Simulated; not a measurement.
MoHOClF4: results and run times by method

MoHOClF4 (SMILES [OH][Mo]([F])([F])([F])([F])[Cl]) has 8 atoms, and is taken here as neutral and with spin multiplicity 1. A run at the CCSD(T)/def2-SVP level (124 basis functions) needed 31 s, on 4 threads of an Intel Xeon Platinum 8488C (Sapphire Rapids). Every run below took under a minute.

Neighbour distances: Mo–Cl 2.25 Å, Mo–F 1.83 to 1.86 Å, Mo–O 1.83 Å, O–H 0.96 Å. Single points, computed with an electronic-structure code. Settings: core potential. Hardware for each run: 4 threads of an Intel Xeon Platinum 8488C (Sapphire Rapids).

Method     Basis                       Energy (hartree)  Correlation energy (hartree)  HOMO–LUMO gap (eV)  Dipole (D)  Wall time  Notes
LDA        def2-TZVPP (267 functions)  −999.44641        –                             3.05                –           2.3 s
revPBE-D4  def2-TZVPP (267 functions)  −1003.91303       –                             3.08                –           3.7 s
B97M-V     def2-TZVPP (267 functions)  −1003.79305       –                             3.41                –           8.0 s
r²SCAN-D4  def2-TZVPP (267 functions)  −1003.90063       –                             3.33                2.80        6.5 s      also forces
HSE06-D4   def2-TZVPP (267 functions)  −1003.40043       –                             4.27                –           7.0 s
LC-ωPBE    def2-TZVPP (267 functions)  −1003.66114       –                             9.86                –           4.9 s
PBE0-D4    def2-TZVPP (267 functions)  −1003.42777       –                             5.04                –           6.5 s
PBE-QIDH   def2-TZVPP (267 functions)  −1003.20627       –                             –                   –           11 s       10 frozen orbitals
MP2        def2-TZVPP (267 functions)  −1002.60598       −2.05523                      –                   –           8.0 s      10 frozen orbitals
RPA@PBE    def2-TZVPP (267 functions)  −1003.40983       −3.00947                      –                   –           13 s       10 frozen orbitals
CCSD(T)    def2-SVP (124 functions)    −1001.29053       −1.55211                      –                   –           31 s       10 frozen orbitals

With matching settings and hardware, PBE-QIDH/def2-TZVPP took about 4.9 times as long as LDA/def2-TZVPP, MP2/def2-TZVPP about 3.5 times and RPA@PBE/def2-TZVPP about 5.8 times. No ratio to LDA/def2-TZVPP is drawn for r²SCAN-D4/def2-TZVPP or CCSD(T)/def2-SVP, since the runs differ in settings.

The CCSD(T)/def2-SVP run was launched with:
    dft run in.yaml --threads 4 --pin off --events-out ev --progress --plain --max-ram 11315MiB

Each time is the wall time of a single run on a host shared with other jobs, which makes it rough. The times of the program are those of a development build of December 2026. Unless noted, its times include a search for a lower state from other starts. The results hold for the settings shown, and need not be converged.
